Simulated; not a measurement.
C2H3LiMgO: results and run times by method

C2H3LiMgO has 8 atoms, and is taken here as neutral and with spin multiplicity 1. A run at the r²SCAN-D4/def2-SVP level (84 basis functions) finished in 1.8 s, on 2 threads of an Arm Neoverse V1. Every run below took under ten seconds.

Neighbour distances include: Mg–C 2.12 Å, Li–Mg 2.86 Å, C–O 1.25 Å, C–C 1.33 Å. Single points, computed with an electronic-structure code. Each run used 2 threads of an Arm Neoverse V1.

Method     Basis                    Energy (hartree)  Wall time  Notes
r²SCAN-D4  def2-SVP (84 functions)  −360.47353        1.8 s      no search from other starts
HF         STO-3G (32 functions)    −354.75317        0.14 s

No ratio is drawn from the two times, since the runs differ in settings.

The r²SCAN-D4/def2-SVP run was launched with:
    dft run input.yaml --threads 2 --pin off --max-ram 4350MiB --events-out events.jsonl --progress --plain --runs-dir runs

Times are wall-clock times, each measured once on a host shared with other jobs, which makes it rough. The times of the program are those of a development build of December 2026. Unless noted, its times include a search for a lower state from other starts. The results hold for the settings shown, and need not be converged.
